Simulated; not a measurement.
# What MP2 and CCSD(T) cost for GaNH3Cl3

GaNH3Cl3 (SMILES [Cl].[NH3]->[Ga]([Cl])[Cl]) has 8 atoms, and is taken here as neutral and with spin multiplicity 3, which need not be its ground state. A run at the CCSD(T)/def2-SVP level (115 basis functions) finished in 71 s, on 2 threads of an Arm Neoverse V2. Every run below took under five minutes.

Neighbour distances: Ga–Cl 2.20 to 2.29 Å, Ga–N 2.09 Å, N–H 1.02 to 1.03 Å. No bond of normal length joins GaNH3Cl2 and Cl, which come within 2.25 Å. Single points, run with an electronic-structure code. Settings: unrestricted. Each run used 2 threads of an Arm Neoverse V2.

| Method | Basis | Energy (hartree) | Correlation energy (hartree) | Wall time | Notes |
| --- | --- | --- | --- | --- | --- |
| MP2 | def2-TZVPP (247 functions) | −3359.08666 | −0.98963 | 30 s | 25 frozen orbitals |
| CCSD(T) | def2-SVP (115 functions) | −3358.13866 | −0.82632 | 71 s | 25 frozen orbitals |

No ratio is drawn from the two times, since the runs differ in settings.

The CCSD(T)/def2-SVP run was launched with `dft run input.yaml --threads 2 --pin off --max-ram 5220MiB --events-out events.jsonl --progress --plain --runs-dir runs`.

Each time is the wall time of a single run on a host shared with other jobs, which makes it rough. The program was a development build of December 2026, and later builds may differ in speed. Unless noted, its times include a search for a lower state from other starts. The results hold for the settings shown, and need not be converged.
